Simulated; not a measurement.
# InSi10O24: results and run times by method

The system is a supercell of composition InSi10O24 with a charge of −4 per cell. A run at the HSE06 level (35 atoms, 1×1×1 shifted k mesh) finished in 60 s, on 8 threads of an Arm Neoverse V2. Every run below took under five minutes.

Cell: 35 atoms, edges of 7.454, 7.454 and 10.042 Å, angles of 70.3°, 70.3° and 71.4°, 13.75 Å³ per atom. Single points with forces, computed with an electronic-structure code. Settings: spin-polarised; total moment held. Each one ran with 8 threads of an Arm Neoverse V2.
- LDA (plane waves to 420 eV with PAW (an earlier set); 1×1×1 shifted mesh): 4.1 s; gap 1.11 eV, largest force 0.454 eV/Å, net moment 1.00 μB
- PBE (plane waves to 420 eV with PAW (an earlier set); 2×2×2 shifted mesh): 13 s; gap 1.46 eV, largest force 0.051 eV/Å, net moment 1.00 μB
- r²SCAN (plane waves to 500 eV with PAW (an earlier set); 1×1×1 shifted mesh): 11 s; gap 2.40 eV, largest force 0.616 eV/Å, net moment 1.00 μB
- HSE06 (plane waves to 420 eV with PAW (an earlier set); 1×1×1 shifted mesh): 60 s; gap 3.95 eV, largest force 0.910 eV/Å, net moment 1.00 μB

No ratio to PBE is drawn for r²SCAN or HSE06, since the runs differ in settings. From LDA to HSE06 the gap goes from 1.11 to 3.95 eV.

The HSE06 run was launched with `dft run input.yaml --threads 8 --pin off --max-ram 19783MiB --backend cpu --events-out ev --progress --plain --runs-dir out`.

Each time is the wall time of a single run on a host shared with other jobs, which makes it rough. The program was a development build of December 2026, and later builds may differ in speed. With spin, its times can include a search for a lower state. Gaps lie between the cell's highest filled and lowest empty level on the k mesh. The 1×1×1 mesh is coarse, and a denser one would cost more. The results hold for the settings shown, and need not be converged.
